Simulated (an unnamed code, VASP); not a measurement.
# The cost of calculations on NbW

The system is a crystal of composition NbW. A relaxation of cell and atoms at the B3LYP level (2 atoms, 5×5×3 k mesh) took 3.9 min in the unnamed code, on one NVIDIA H100 GPU and 2 threads of an AMD EPYC 7R13 (Zen 3).

Starting cell: 2 atoms, space group Cmmm, edges of 2.790, 2.790 and 4.598 Å, angles of 90°, 90° and 109.1°, 16.91 Å³ per atom. Relaxations of cell and atoms, computed with the unnamed code. Settings: no spin polarisation.

| Method | Basis | k mesh | Relaxed volume (Å³/atom) | Gap (eV) | Wall time | Hardware | Notes |
| --- | --- | --- | --- | --- | --- | --- | --- |
| PBE | PAW, 420 eV | 16×16×9 | 16.93 | none | 9.9 s | 2 threads, AMD EPYC 9R45 (Zen 5) | also fields on a grid |
| r²SCAN | PAW, 500 eV | 20×20×12 | 16.75 | none | 4.9 min | 1 thread, Arm Neoverse V1 |  |
| HF | PAW, 420 eV | 5×5×3 | 17.53 | none | 2.7 min | 1 × NVIDIA H100 + 2 threads, AMD EPYC 7R13 (Zen 3) |  |
| B3LYP | PAW, 420 eV | 5×5×3 | 17.09 | none | 3.9 min | 1 × NVIDIA H100 + 2 threads, AMD EPYC 7R13 (Zen 3) |  |
| HSE06 | PAW, 420 eV | 5×5×3 | 16.57 | none | 1.9 min | 1 × NVIDIA H100 + 2 threads, AMD EPYC 7R13 (Zen 3) |  |
| PBE0 | PAW, 420 eV | 5×5×3 | 16.54 | none | 2.8 min | 1 × NVIDIA H100 + 2 threads, AMD EPYC 7R13 (Zen 3) |  |

No ratio to PBE is drawn for the higher levels, since the runs differ in hardware and settings.

The cell is the same as at the start above. Single points with forces and stress, computed with VASP 6.6.1. Settings: no spin polarisation.

| Method | Basis | k mesh | Gap (eV) | Pressure (GPa) | Notes |
| --- | --- | --- | --- | --- | --- |
| PBEsol | PAW (Nb_sv, W_sv), 520 eV | 6×6×4 | none | −7.0 | also fields on a grid |
| r²SCAN | PAW (Nb_sv, W_sv), 520 eV | 6×6×4 | none | −2.0 | also fields on a grid |
| HF | PAW (Nb_sv, W_sv), 400 eV | 5×5×3 | none | 1.8 |  |
| HSE06 | PAW (Nb_sv, W_sv), 400 eV | 6×6×4 | none | −5.0 |  |

Each step of the HSE06 (VASP) run was launched with `mpirun -np 1 vasp_std > vasp.out`.

Each time is the wall time of a single run on a host shared with other jobs, which makes it rough. Other jobs may have used the GPU too. The unnamed code was a development build of December 2026, and later builds may differ in speed. The 5×5×3 mesh is coarse, and a denser one would cost more. The results hold for the settings shown, and need not be converged.
